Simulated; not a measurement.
How long does CCSD(T) take for C2H6GeO2?

C2H6GeO2 (SMILES [CH3][GeH2][C](=O)O) has 11 atoms, and is taken here as neutral and with spin multiplicity 1. A run at the CCSD(T)/def2-TZVPP level (256 basis functions) took 5.6 min, on 4 threads of an Arm Neoverse V1.

Neighbour distances include: Ge–C 1.95 to 2.00 Å, C–O 1.20 to 1.35 Å, Ge–H 1.53 to 1.54 Å, O–H 0.97 Å. Single points, computed with an electronic-structure code. Hardware for each run: 4 threads of an Arm Neoverse V1.

Method     Basis                       Energy (hartree)  Correlation energy (hartree)  HOMO–LUMO gap (eV)  Dipole (D)  Wall time  Notes
PBE-D4     def2-TZVPP (256 functions)  −2306.81428       –                             4.71                2.12        2.9 s      also forces
r²SCAN-D4  def2-TZVPP (256 functions)  −2307.25781       –                             5.20                2.20        6.5 s      also forces
PBE0-D4    def2-TZVPP (256 functions)  −2306.87229       –                             7.24                –           4.0 s
ωB97M-V    def2-TZVPP (256 functions)  −2307.18230       –                             11.72               2.22        15 s       also forces
ωB97X-V    def2-TZVPP (256 functions)  −2307.12118       –                             11.93               –           10 s
B2PLYP     def2-TZVPP (256 functions)  −2306.84741       –                             –                   –           7.5 s      13 frozen orbitals
MP2        def2-QZVPP (497 functions)  −2305.86844       −1.38522                      –                   –           35 s       13 frozen orbitals
CCSD(T)    def2-TZVPP (256 functions)  −2305.56045       −1.12943                      –                   –           5.6 min    13 frozen orbitals

At the same numerical settings on the same kind of machine, r²SCAN-D4/def2-TZVPP took about 2.2 times as long as PBE-D4/def2-TZVPP, and ωB97M-V/def2-TZVPP about 5.0 times. No ratio to PBE-D4/def2-TZVPP is drawn for the other higher levels, since the runs differ in settings.

The CCSD(T)/def2-TZVPP run was launched with:
    dft run in.yaml --threads 4 --pin off --events-out ev --progress --plain --max-ram 10444MiB

Times are wall-clock times, each measured once on a host shared with other jobs, which makes it rough. The program was a development build of December 2026, and later builds may differ in speed. Unless noted, its times include a search for a lower state from other starts. The results hold for the settings shown, and need not be converged.
